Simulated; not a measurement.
# How long does HSE06 take for KInTe2?

The system is a crystal of composition KInTe2. A run at the HSE06 level (4 atoms, 4×4×4 k mesh) took 39 s, on 2 threads of an AMD EPYC 9R45 (Zen 5). Every run below took under a minute.

Cell: 4 atoms, space group P4/mmm, edges of 4.575, 4.575 and 6.449 Å, angles of 90°, 33.75 Å³ per atom. Single points with forces and stress, computed with an electronic-structure code. Settings: no spin polarisation.
- PBE (plane waves to 420 eV with PAW; 4×4×4 mesh): 3.0 s on 4 threads of an Arm Neoverse N1; no gap, pressure 0.9 GPa
- r²SCAN (plane waves to 500 eV with PAW; 6×6×4 mesh; also bands on a path and fields on a grid): 4.3 s on 2 threads of an AMD EPYC 9R45 (Zen 5); no gap, pressure 0.0 GPa
- HSE06 (plane waves to 420 eV with PAW; 4×4×4 mesh): 39 s on 2 threads of an AMD EPYC 9R45 (Zen 5); no gap, pressure −0.2 GPa

No ratio to PBE is drawn for r²SCAN or HSE06, since the runs differ in hardware or settings.

Starting cell: 4 atoms, space group P4/mmm, edges of 4.620, 4.620 and 6.526 Å, angles of 90°, 34.83 Å³ per atom. Relaxation of cell and atoms, computed with an electronic-structure code. Settings: plane waves to 500 eV with PAW; a 6×6×4 k mesh; no spin polarisation. r²SCAN took 12 s on 2 threads of an AMD EPYC 9R45 (Zen 5). Result: relaxed volume 33.75 Å³/atom, no gap.

The HSE06 run was launched with `dft run input.yaml --threads 2 --pin off --max-ram 2211MiB --backend cpu --events-out ev --progress --plain --runs-dir out`.

Times are wall-clock times, each measured once on a host shared with other jobs, which makes it rough. The times of the program are those of a development build of December 2026. The results hold for the settings shown, and need not be converged.
